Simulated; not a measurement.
# C3H6Cl2: results and run times by method

C3H6Cl2 (SMILES CC(C)(Cl)Cl) has 11 atoms, and is taken here as neutral and with spin multiplicity 3, which need not be its ground state. A run at the CCSD(T)/6-31G* level (95 basis functions) finished in 79 s, on 1 thread of an Intel Xeon Platinum 8488C (Sapphire Rapids). Every run below took under five minutes.

Neighbour distances: C–Cl 1.79 Å, C–C 1.51 Å, C–H 1.09 Å. Single points, computed with an electronic-structure code. Settings: 6-31G* (95 functions); unrestricted. Hardware for each run: 1 thread of an Intel Xeon Platinum 8488C (Sapphire Rapids).

| Method | Energy (hartree) | Correlation energy (hartree) | Wall time | Notes |
| --- | --- | --- | --- | --- |
| MP2 | −1036.46574 | −0.64129 | 44 s | 13 frozen orbitals |
| CCSD | −1036.52753 | −0.70308 | 66 s | 13 frozen orbitals |
| CCSD(T) | −1036.54931 | −0.72486 | 79 s | 13 frozen orbitals |

No ratio to MP2 is drawn for CCSD or CCSD(T), because of searches for a lower state. MP2 gives 88 % of the correlation energy of CCSD(T).

Another geometry was used too. Neighbour distances: C–Cl 1.82 Å, C–C 1.52 Å, C–H 1.09 Å. Single point with forces, run with an electronic-structure code. Settings: def2-TZVP (203 functions); unrestricted. B3LYP-D4 took 36 s on 4 threads of an Intel Xeon at 2.5 GHz (Skylake/Cascade Lake). Result: energy −1038.23626 hartree, dipole 1.83 D.

The CCSD(T)/6-31G* run was launched with `dft run job.yaml --threads 1 --pin off --max-ram 3480MiB --events-out events.jsonl --progress --plain --runs-dir runs`.

Each time is the wall time of a single run on a shared host, where other jobs can slow it. The program was a development build of December 2026, and later builds may differ in speed. Unless noted, its times include a search for a lower state from other starts. Results belong to these settings; their convergence is not shown here.
